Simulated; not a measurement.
# Timings for AgSi127: r²SCAN and HSE06

The system is a supercell of composition AgSi127 with a charge of −1 per cell. A run at the HSE06 level (128 atoms, 1×1×1 shifted k mesh) needed 92 s, on one NVIDIA GB300 GPU and 8 threads of an Arm Neoverse V2. Every run below took under five minutes.

Cell: 128 atoms, edges of 15.366 Å, angles of 60°, 20.04 Å³ per atom. Single points with forces, populations and analysis of states, run with an electronic-structure code. Settings: a 1×1×1 shifted k mesh; no spin polarisation; symmetry off. Hardware for each run: one NVIDIA GB300 GPU and 8 threads of an Arm Neoverse V2.
- r²SCAN (plane waves to 500 eV with PAW): 14 s; gap 0.30 eV, largest force 0.135 eV/Å
- HSE06 (plane waves to 420 eV with PAW): 92 s; gap 0.59 eV, largest force 0.221 eV/Å

No ratio is drawn from the two times, since the runs differ in settings.

The HSE06 run was launched with `dft run in.yaml --threads 8 --pin off --max-ram 118750MiB --runs-dir r --events-out ev --progress --plain --backend cuda --devices 0,`.

Each time is the wall time of a single run on a shared host, where other jobs can slow it. Other jobs may have used the GPU too. The program was a development build of December 2026, and later builds may differ in speed. Gaps lie between the cell's highest filled and lowest empty level on the k mesh. Results belong to these settings; their convergence is not shown here.
